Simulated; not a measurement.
# Timings for SnGeH2O: PBE0 and CCSD(T)

SnGeH2O has 5 atoms, and is taken here as neutral and with spin multiplicity 1. A run at the CCSD(T)/def2-TZVPP level (157 basis functions) finished in 58 s, on 2 threads of an Arm Neoverse V1. Every run below took under a minute.

Neighbour distances include: Sn–Ge 2.60 Å, Sn–O 2.24 Å, Ge–O 2.01 Å, Sn–H 2.07 Å. Single point, run with an electronic-structure code. Settings: def2-TZVPP (157 functions); core potential. CCSD(T) (14 frozen orbitals) took 58 s on 2 threads of an Arm Neoverse V1. Result: energy −2365.60012 hartree, correlation energy −0.82873 hartree.

Another geometry was used too. Neighbour distances include: Sn–Ge 2.88 Å, Sn–O 2.22 Å, Ge–O 1.93 Å, Sn–H 2.01 Å. Single point, run with an electronic-structure code. Settings: def2-TZVPD (168 functions); no search from other starts; core potential. PBE0 took 4.5 s on 1 thread of an Intel Xeon at 2.7 GHz. Result: energy −2367.41821 hartree.

The CCSD(T)/def2-TZVPP run was launched with `dft run input.yaml --threads 2 --pin off --max-ram 4350MiB --events-out events.jsonl --progress --plain --runs-dir runs`.

Times are wall-clock times, each measured once on a host shared with other jobs, which makes it rough. The times of the program are those of a development build of December 2026. Unless noted, its times include a search for a lower state from other starts. The results hold for the settings shown, and need not be converged.
